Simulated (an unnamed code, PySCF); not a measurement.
# How long does PBE0 take for C3H9FSSi?

C3H9FSSi (SMILES CSC(C)(F)[SiH3]) has 15 atoms, and is taken here as neutral and with spin multiplicity 1. An NMR calculation at the PBE0/pcSseg-1 level (161 basis functions) finished in 25 s in PySCF, on 1 thread of an Intel Xeon.

Neighbour distances include: C–S 1.82 to 1.83 Å, Si–C 1.93 Å, C–F 1.39 Å, C–C 1.51 Å. NMR calculation with field gradients, computed with PySCF 2.14.0 (with in-house routines). Settings: pcSseg-1 (161 functions); density fitting. PBE0 took 25 s on 1 thread of an Intel Xeon. Result: mean C shielding 139.2 ppm, mean H shielding 28.95 ppm, HOMO–LUMO gap 7.02 eV.

Neighbour distances at the start include: C–S 1.76 to 1.82 Å, Si–C 1.91 Å, C–F 1.37 Å, C–C 1.55 Å. Geometry optimisation, computed with the unnamed code. Settings: def2-SVP (137 functions), PBE-D4. Result: energy −906.28930 hartree, dipole 0.51 D.

Times are wall-clock times, each measured once on a shared host, where other jobs can slow it. The results hold for the settings shown, and need not be converged.
